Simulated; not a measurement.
# CH9HfN3 at 11 levels of theory: results, times and hardware

CH9HfN3 (SMILES [CH3][Hf]([NH2])([NH2])[NH2]) has 14 atoms, and is taken here as neutral and with spin multiplicity 1. A run at the CCSD(T)/def2-TZVPP level (306 basis functions) finished in 19 min, on 4 threads of an Arm Neoverse V2.

Neighbour distances: Hf–N 2.04 Å, Hf–C 2.24 Å, N–H 1.01 Å, C–H 1.10 Å. Single points, run with an electronic-structure code. Settings: core potential. Hardware for each run: 4 threads of an Arm Neoverse V2.

| Method | Basis | Energy (hartree) | Correlation energy (hartree) | HOMO–LUMO gap (eV) | Dipole (D) | Wall time | Notes |
| --- | --- | --- | --- | --- | --- | --- | --- |
| LDA | def2-TZVPP (306 functions) | −254.13764 | – | 4.83 | – | 1.6 s |  |
| BLYP-D4 | def2-TZVPP (306 functions) | −255.93502 | – | 4.72 | – | 2.8 s |  |
| B97M-V | def2-TZVPP (306 functions) | −255.99910 | – | 5.24 | – | 13 s |  |
| r²SCAN-D4 | def2-TZVPP (306 functions) | −255.92630 | – | 5.49 | 1.25 | 6.5 s | also forces |
| HSE06-D4 | def2-TZVPP (306 functions) | −255.75329 | – | 6.12 | – | 4.5 s |  |
| PBE0-D4 | def2-TZVPP (306 functions) | −255.76651 | – | 6.88 | – | 3.5 s |  |
| ωB97X-V | def2-TZVPP (306 functions) | −255.92830 | – | 10.93 | – | 11 s |  |
| PBE-QIDH | def2-TZVPP (306 functions) | −255.65251 | – | – | – | 8.0 s | 4 frozen orbitals |
| MP2 | def2-QZVPP (579 functions) | −255.43670 | −1.27102 | – | – | 27 s | 4 frozen orbitals |
| RPA@PBE | def2-TZVPP (306 functions) | −255.92971 | −1.84193 | – | – | 9.0 s | 4 frozen orbitals |
| CCSD(T) | def2-TZVPP (306 functions) | −255.39886 | −1.24470 | – | – | 19 min | 4 frozen orbitals |

With matching settings and hardware, PBE-QIDH/def2-TZVPP took about 5.0 times as long as LDA/def2-TZVPP, RPA@PBE/def2-TZVPP about 5.6 times and CCSD(T)/def2-TZVPP about 710 times. No ratio to LDA/def2-TZVPP is drawn for r²SCAN-D4/def2-TZVPP or MP2/def2-QZVPP, since the runs differ in settings.

The CCSD(T)/def2-TZVPP run was launched with `dft run in.yaml --threads 4 --pin off --events-out ev --progress --plain --max-ram 11315MiB`.

Times are wall-clock times, each measured once on a host shared with other jobs, which makes it rough. The program was a development build of December 2026, and later builds may differ in speed. Unless noted, its times include a search for a lower state from other starts. The results hold for the settings shown, and need not be converged.
